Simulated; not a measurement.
CH2SSiSn: results and run times by method

CH2SSiSn has 6 atoms, and is taken here as neutral and with spin multiplicity 1. A run at the r²SCAN-D4/def2-SVP level (86 basis functions) took 4.8 s, on 1 thread of an Intel Xeon at 2.5 GHz (Skylake/Cascade Lake). Every run below took under ten seconds.

Neighbour distances: Sn–S 2.25 Å, Si–C 1.71 Å, Si–H 1.45 Å, C–H 1.09 Å. No bond of normal length joins CH2Si and SnS, which come within 2.73 Å. Single points, run with an electronic-structure code. Each one ran with 1 thread of an Intel Xeon at 2.5 GHz (Skylake/Cascade Lake).

Method     Basis                    Energy (hartree)  Wall time  Notes
r²SCAN-D4  def2-SVP (86 functions)  −940.92345        4.8 s      no search from other starts; core potential
HF         STO-3G (52 functions)    −6680.34187       4.5 s

No ratio is drawn from the two times, since the runs differ in settings. A busy host probably lengthened the run of HF/STO-3G.

The r²SCAN-D4/def2-SVP run was launched with:
    dft run input.yaml --threads 1 --pin off --max-ram 2610MiB --events-out events.jsonl --progress --plain --runs-dir runs

Times are wall-clock times, each measured once on a shared host, where other jobs can slow it. The program was a development build of December 2026, and later builds may differ in speed. Unless noted, its times include a search for a lower state from other starts. Results belong to these settings; their convergence is not shown here.
